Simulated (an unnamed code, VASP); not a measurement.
# Tl2SiF6 at 2 levels of theory: results, times and hardware

The system is a crystal of composition Tl2SiF6. A relaxation of cell and atoms at the r²SCAN level (9 atoms, 6×6×6 k mesh) took 67 s in the unnamed code, on 1 thread of an Arm Neoverse V1.

Starting cell: 9 atoms, space group Fm-3m, edges of 6.116 Å, angles of 60°, 17.97 Å³ per atom. Relaxation of cell and atoms, computed with the unnamed code. Settings: plane waves to 500 eV with PAW; a 6×6×6 k mesh; no spin polarisation. r²SCAN took 67 s on 1 thread of an Arm Neoverse V1. Result: relaxed volume 16.72 Å³/atom, gap 5.37 eV.

Starting cell: 9 atoms, space group Fm-3m, edges of 6.142 Å, angles of 60°, 18.20 Å³ per atom. Relaxation of cell and atoms, run with VASP 6.6.1. Settings: plane waves to 600 eV with PAW (F, Si, Tl_d); a 6×6×6 k mesh; no spin polarisation; PBE. Result: relaxed volume 17.95 Å³/atom, gap 4.99 eV.

The r²SCAN run was launched with `dft run input.yaml --threads 1 --pin off --max-ram 2560MiB --backend cpu --events-out ev --progress --plain --runs-dir out`.

Each time is the wall time of a single run on a host shared with other jobs, which makes it rough. The unnamed code was a development build of December 2026, and later builds may differ in speed. Gaps are read on the k mesh, which can miss the band edges. Results belong to these settings; their convergence is not shown here.
